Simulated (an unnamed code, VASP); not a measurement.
CaC2: results and run times by method

The system is a crystal of composition CaC2. A run at the HSE06 level (6 atoms, 4×4×2 k mesh) needed 35 s in the unnamed code, on 4 threads of an Arm Neoverse V1.

Cell: 6 atoms, space group C2/c, edges of 3.900, 3.900 and 7.330 Å, angles of 104.1°, 104.1° and 64.6°, 16.08 Å³ per atom. Single points with forces, stress and bands on a path, run with the unnamed code. Settings: no spin polarisation. Each run used 4 threads of an Arm Neoverse V1.

Method                           Basis        k mesh  Gap (eV)  Pressure (GPa)  Largest force (eV/Å)  Wall time  Notes
PBE                              PAW, 420 eV  8×8×4   1.97      1.4             0.639                 3.5 s      also fields on a grid
r²SCAN                           PAW, 500 eV  8×8×4   2.31      0.0             0.001                 8.6 s
HSE06                            PAW, 420 eV  4×4×2   3.28      −0.1            0.287                 35 s
PBE0                             PAW, 420 eV  4×4×2   4.03      −0.2            0.320                 34 s       also fields on a grid
dielectric-dependent PBE hybrid  PAW, 420 eV  4×4×2   4.09      −0.2            0.346                 54 s       also fields on a grid

No ratio to PBE is drawn for the higher levels, since the runs differ in settings.

Starting cell: 6 atoms, space group C2/c, edges of 3.908, 3.908 and 7.451 Å, angles of 104.7°, 104.7° and 64.2°, 16.30 Å³ per atom. Relaxations of cell and atoms, run with the unnamed code. Settings: no spin polarisation.

Method      Basis        k mesh  Relaxed volume (Å³/atom)  Gap (eV)  Wall time  Hardware
PBE-D3(BJ)  PAW, 420 eV  8×8×4   15.74                     1.91      1.9 min    1 thread, Arm Neoverse V1
r²SCAN      PAW, 500 eV  6×6×4   16.08                     2.34      30 s       4 threads, Arm Neoverse V1

No cost ratio is given, since the runs differ in hardware and settings.

Another cell: 12 atoms, space group C2/c, edges of 8.357, 8.325 and 3.847 Å, angles of 62.7°, 86.9° and 54.9°, 15.54 Å³ per atom. Single point with forces, stress and fields on a grid, run with VASP 6.6.1. Settings: plane waves to 520 eV with PAW (C, Ca_sv); a 1×1×2 k mesh; no spin polarisation; PBE0 (PRECFOCK = Fast) on one NVIDIA H100 GPU and 1 MPI rank on an AMD EPYC 7R13 (Zen 3). Result: gap 4.29 eV, pressure 2.3 GPa, largest force 0.842 eV/Å.

The forces show that the atoms are well away from equilibrium. PBE0 includes a first step with PBE.

The HSE06 run was launched with:
    dft run input.yaml --threads 4 --pin off --max-ram 5529MiB --backend cpu --events-out ev --progress --plain --runs-dir out

Times are wall-clock times, each measured once on a host shared with other jobs, which makes it rough. The unnamed code was a development build of December 2026, and later builds may differ in speed. Gaps are read on the k mesh, which can miss the band edges. The 1×1×2 mesh is coarse, and a denser one would cost more. Results belong to these settings; their convergence is not shown here.
